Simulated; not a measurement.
# The cost of calculations on BeZn2Bi2

The system is a crystal of composition BeZn2Bi2. A relaxation of cell and atoms at the r²SCAN level (5 atoms, 12×12×6 k mesh) took 4.5 min, on 1 thread of an Arm Neoverse V1.

Starting cell: 5 atoms, space group P-3m1, edges of 4.152, 4.152 and 7.385 Å, angles of 90°, 90° and 120°, 22.05 Å³ per atom. Relaxation of cell and atoms, run with an electronic-structure code. Settings: plane waves to 500 eV with PAW; a 12×12×6 k mesh; no spin polarisation. r²SCAN took 4.5 min on 1 thread of an Arm Neoverse V1. Result: relaxed volume 22.07 Å³/atom, no gap.

Starting cell: 5 atoms, space group P-3m1, edges of 4.126, 4.126 and 7.017 Å, angles of 90°, 90° and 120°, 20.69 Å³ per atom. Relaxation of cell and atoms, computed with an electronic-structure code. Settings: plane waves to 420 eV with PAW; a 6×6×4 k mesh; no spin polarisation. PBEsol took 56 s on 1 thread of an Arm Neoverse V2. Result: relaxed volume 21.41 Å³/atom, no gap.

The r²SCAN run was launched with `dft run input.yaml --threads 1 --pin off --max-ram 2560MiB --backend cpu --events-out ev --progress --plain --runs-dir out`.

Each time is the wall time of a single run on a shared host, where other jobs can slow it. The times of the program are those of a development build of December 2026. Results belong to these settings; their convergence is not shown here.
